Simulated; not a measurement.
# Ca3 at 11 levels of theory: results, times and hardware

Ca3 has 3 atoms, and is taken here with a charge of −1 and with spin multiplicity 4, which need not be its ground state. A run at the CCSD(T)/def2-TZVPPD level (108 basis functions) took 11 s, on 4 threads of an Arm Neoverse V2, building on an earlier run. Every run below took under a minute.

Neighbour distances: Ca–Ca 3.59 to 3.70 Å. Single points, computed with an electronic-structure code. Settings: unrestricted; no search from other starts. Each run used 4 threads of an Arm Neoverse V2.

| Method | Basis | Energy (hartree) | Correlation energy (hartree) | Wall time | Notes |
| --- | --- | --- | --- | --- | --- |
| LDA | def2-TZVPD (108 functions) | −2027.18064 | – | 2.3 s | started from an earlier run |
| PBE | def2-TZVPD (108 functions) | −2032.03586 | – | 5.5 s | started from an earlier run |
| B97M-V | def2-TZVPD (108 functions) | −2032.17780 | – | 36 s | started from an earlier run |
| r²SCAN | def2-TZVPD (108 functions) | −2032.57947 | – | 15 s | started from an earlier run |
| HF | STO-3G (39 functions) | −2009.77631 | – | 0.45 s |  |
| BHLYP | def2-TZVPD (108 functions) | −2032.70538 | – | 5.5 s | started from an earlier run |
| HSE06 | def2-TZVPD (108 functions) | −2032.14615 | – | 4.9 s | started from an earlier run |
| ωB97M-V | def2-TZVPD (108 functions) | −2032.58649 | – | 37 s | started from an earlier run |
| MP2 | def2-TZVPD (108 functions) | −2030.82216 | −0.57395 | 1.6 s | 15 frozen orbitals; started from an earlier run |
| RPA@PBE | def2-TZVPD (108 functions) | −2031.19483 | −1.01260 | 5.5 s | 15 frozen orbitals; started from an earlier run |
| CCSD(T) | def2-TZVPPD (108 functions) | −2030.92064 | −0.67243 | 11 s | 15 frozen orbitals; started from an earlier run |

No ratio to PBE/def2-TZVPD is drawn for the higher levels, because of different settings or a start from an earlier run. The highest filled level lies above zero in at least one run, where the extra charge is then held only by the finite basis. ⟨S²⟩ of the unrestricted determinant reaches 4.74, against 3.75 for a pure spin state. The T1 diagnostic reaches 0.068, so coupled cluster is less dependable here than usual.

The CCSD(T)/def2-TZVPPD run was launched with `dft run in.yaml --threads 4 --pin off --events-out ev --progress --plain --max-ram 3916MiB`.

Each time is the wall time of a single run on a host shared with other jobs, which makes it rough. The program was a development build of December 2026, and later builds may differ in speed. The results hold for the settings shown, and need not be converged.
